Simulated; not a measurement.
CH3AlBF at 8 levels of theory: results, times and hardware

CH3AlBF has 7 atoms, and is taken here with a charge of +1 and with spin multiplicity 2. A run at the CCSD(T)/def2-TZVPP level (177 basis functions) took 2.2 min, on 2 threads of an Arm Neoverse V1. Every run below took under five minutes.

Neighbour distances include: Al–F 1.65 Å, Al–C 2.18 Å, Al–B 1.96 Å, B–C 1.46 Å. Single points, computed with an electronic-structure code. Settings: unrestricted. Each one ran with 2 threads of an Arm Neoverse V1.

Method     Basis                       Energy (hartree)  Correlation energy (hartree)  Wall time  Notes
PBE-D4     def2-TZVPP (177 functions)  −406.44993        –                             15 s
r²SCAN-D4  def2-TZVPP (177 functions)  −406.66734        –                             39 s
B3LYP-D4   def2-TZVPP (177 functions)  −406.80885        –                             18 s
PBE0-D4    def2-TZVPP (177 functions)  −406.48054        –                             18 s
ωB97M-V    def2-TZVPP (177 functions)  −406.70137        –                             45 s
B2PLYP     def2-TZVPP (177 functions)  −406.54313        –                             16 s       8 frozen orbitals
MP2        def2-QZVPP (331 functions)  −406.03601        −0.58265                      66 s       8 frozen orbitals
CCSD(T)    def2-TZVPP (177 functions)  −406.02714        −0.58858                      2.2 min    8 frozen orbitals

No ratio to PBE-D4/def2-TZVPP is drawn for the higher levels, because of different settings or searches for a lower state.

The CCSD(T)/def2-TZVPP run was launched with:
    dft run in.yaml --threads 2 --pin off --events-out ev --progress --plain --max-ram 4352MiB

Each time is the wall time of a single run on a shared host, where other jobs can slow it. The program was a development build of December 2026, and later builds may differ in speed. Unless noted, its times include a search for a lower state from other starts. Results belong to these settings; their convergence is not shown here.
